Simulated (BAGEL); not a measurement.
# How long does B3LYP take for B2H5O2?

B2H5O2 (SMILES [BH3-]B(O)O) has 9 atoms, and is taken here with a charge of −1 and with spin multiplicity 1. A run at the B3LYP/6-311+G** level (118 basis functions) finished in 11 s in BAGEL, on 1 thread of an Arm Neoverse V2.

Neighbour distances: B–O 1.41 Å, B–B 1.70 Å, O–H 0.96 Å, B–H 1.24 Å. Single points, computed with BAGEL 1.2.2. Settings: 6-311+G** (118 functions); density fitting with qzvpp-jkfit. Each one ran with 1 thread of an Arm Neoverse V2.

| Method | Energy (hartree) | HOMO–LUMO gap (eV) | Wall time |
| --- | --- | --- | --- |
| HF | −202.15708 | 10.15 | 1.4 s |
| B3LYP | −203.36101 | 5.29 | 11 s |
| PBE0 | −203.10649 | 5.70 | 11 s |

No ratio to HF is drawn for B3LYP or PBE0, because of a very short run.

The B3LYP run was launched with `BAGEL_NUM_THREADS=1 BAGEL job.json > job.out`.

Each time is the wall time of a single run on a shared host, where other jobs can slow it. The results hold for the settings shown, and need not be converged.
